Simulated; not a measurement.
# C4H3Br2N: results and run times by method

C4H3Br2N (SMILES Brc1c[nH]c(Br)c1) has 10 atoms, and is taken here as neutral and with spin multiplicity 1. A run at the CCSD(T)/def2-SVP level (149 basis functions) took 2.3 min, on 2 threads of an Intel Xeon at 2.5 GHz (Skylake/Cascade Lake).

Neighbour distances include: C–Br 1.88 to 1.89 Å, C–N 1.37 to 1.38 Å, C–C 1.38 to 1.43 Å, N–H 1.01 Å. Single points, computed with an electronic-structure code. Each one ran with 2 threads of an Intel Xeon at 2.5 GHz (Skylake/Cascade Lake).
- MP2 (def2-TZVPP, 293 functions; 23 frozen orbitals): 44 s; energy −5353.93516 hartree, correlation energy −1.38922 hartree
- CCSD(T) (def2-SVP, 149 functions; 23 frozen orbitals): 2.3 min; energy −5352.89353 hartree, correlation energy −1.20975 hartree

No ratio is drawn from the two times, since the runs differ in settings.

Another geometry was used too. Neighbour distances include: C–Br 1.88 Å, C–N 1.36 Å, C–C 1.37 to 1.41 Å, N–H 1.01 Å. Single point, run with an electronic-structure code. Settings: def2-SVP (149 functions); no search from other starts. r²SCAN-D4 took 6.0 s on 2 threads of an Intel Xeon at 2.5 GHz (Skylake/Cascade Lake). Result: energy −5356.37133 hartree, HOMO–LUMO gap 4.49 eV.

The CCSD(T)/def2-SVP run was launched with `dft run input.yaml --threads 2 --pin off --max-ram 5220MiB --events-out events.jsonl --progress --plain --runs-dir runs`.

Times are wall-clock times, each measured once on a host shared with other jobs, which makes it rough. The times of the program are those of a development build of December 2026. Unless noted, its times include a search for a lower state from other starts. Results belong to these settings; their convergence is not shown here.
